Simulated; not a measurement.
# The cost of calculations on CHCl2Si

CHCl2Si (SMILES [SiH]=C(Cl)Cl) has 5 atoms, and is taken here as neutral and with spin multiplicity 2. A run at the r²SCAN-D4/def2-SVP level (73 basis functions) needed 2.0 s, on 2 threads of an Intel Xeon Platinum 8259CL (Cascade Lake).

Neighbour distances: C–Cl 1.73 to 1.74 Å, Si–C 1.84 Å, Si–H 1.48 Å. Single points, computed with an electronic-structure code. Settings: unrestricted. Each one ran with 2 threads of an Intel Xeon Platinum 8259CL (Cascade Lake).
- r²SCAN-D4 (def2-SVP, 73 functions; no search from other starts): 2.0 s; energy −1247.97473 hartree
- HF (STO-3G, 33 functions): 0.30 s; energy −1232.64629 hartree

No cost ratio is given, since the runs differ in settings. ⟨S²⟩ of the unrestricted determinant reaches 1.06, against 0.75 for a pure spin state.

The r²SCAN-D4/def2-SVP run was launched with `dft run input.yaml --threads 2 --pin off --max-ram 4350MiB --events-out events.jsonl --progress --plain --runs-dir runs`.

Each time is the wall time of a single run on a host shared with other jobs, which makes it rough. The program was a development build of December 2026, and later builds may differ in speed. Unless noted, its times include a search for a lower state from other starts. The results hold for the settings shown, and need not be converged.
